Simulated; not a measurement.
# The cost of calculations on Rb2H2

Rb2H2 has 4 atoms, and is taken here with a charge of +1 and with spin multiplicity 2. A run at the CCSD(T)/def2-TZVPP level (108 basis functions) finished in 8.0 s, on 4 threads of an Intel Xeon at 2.8 GHz, building on an earlier run. Every run below took under ten seconds.

Neighbour distances: Rb–Rb 3.94 Å, Rb–H 2.66 Å. Single points, run with an electronic-structure code. Settings: unrestricted; core potential. Each run used 4 threads of an Intel Xeon at 2.8 GHz.

| Method | Basis | Energy (hartree) | Correlation energy (hartree) | Wall time | Notes |
| --- | --- | --- | --- | --- | --- |
| PBE-D4 | def2-TZVP (78 functions) | −49.12454 | – | 0.90 s | no search from other starts; started from an earlier run |
| r²SCAN-D4 | def2-TZVP (78 functions) | −49.16046 | – | 1.7 s | no search from other starts; started from an earlier run |
| PBE0-D4 | def2-TZVP (78 functions) | −49.12034 | – | 1.2 s |  |
| CCSD(T) | def2-TZVPP (108 functions) | −48.77081 | −0.24713 | 8.0 s | no frozen orbitals; no search from other starts; started from an earlier run |

No ratio to PBE-D4/def2-TZVP is drawn for r²SCAN-D4/def2-TZVP, PBE0-D4/def2-TZVP or CCSD(T)/def2-TZVPP, because of different settings or a start from an earlier run. The T1 diagnostic reaches 0.072, so coupled cluster is less dependable here than usual.

The CCSD(T)/def2-TZVPP run was launched with `dft run in.yaml --threads 4 --pin off --events-out ev --progress --plain --max-ram 3916MiB`.

Each time is the wall time of a single run on a shared host, where other jobs can slow it. The program was a development build of December 2026, and later builds may differ in speed. Unless noted, its times include a search for a lower state from other starts. Results belong to these settings; their convergence is not shown here.
